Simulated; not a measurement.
# Timings for InHSeOCl: HF and r²SCAN

InHSeOCl has 5 atoms, and is taken here as neutral and with spin multiplicity 2. A run at the r²SCAN-D4/def2-SVP level (95 basis functions) took 2.6 s, on 2 threads of an Intel Xeon Platinum 8375C (Ice Lake). Every run below took under ten seconds.

Neighbour distances: In–O 2.22 Å, Se–Cl 2.14 Å, Se–O 1.67 Å. No bond of normal length joins InSeOCl and H, which come within 2.18 Å. Single points, run with an electronic-structure code. Settings: unrestricted. Each one ran with 2 threads of an Intel Xeon Platinum 8375C (Ice Lake).

| Method | Basis | Energy (hartree) | Wall time | Notes |
| --- | --- | --- | --- | --- |
| r²SCAN-D4 | def2-SVP (95 functions) | −3127.16238 | 2.6 s | no search from other starts; core potential |
| HF | STO-3G (60 functions) | −8585.28905 | 3.6 s |  |

No cost ratio is given, since the runs differ in settings.

The r²SCAN-D4/def2-SVP run was launched with `dft run input.yaml --threads 2 --pin off --max-ram 4350MiB --events-out events.jsonl --progress --plain --runs-dir runs`.

Times are wall-clock times, each measured once on a host shared with other jobs, which makes it rough. The times of the program are those of a development build of December 2026. Unless noted, its times include a search for a lower state from other starts. The results hold for the settings shown, and need not be converged.
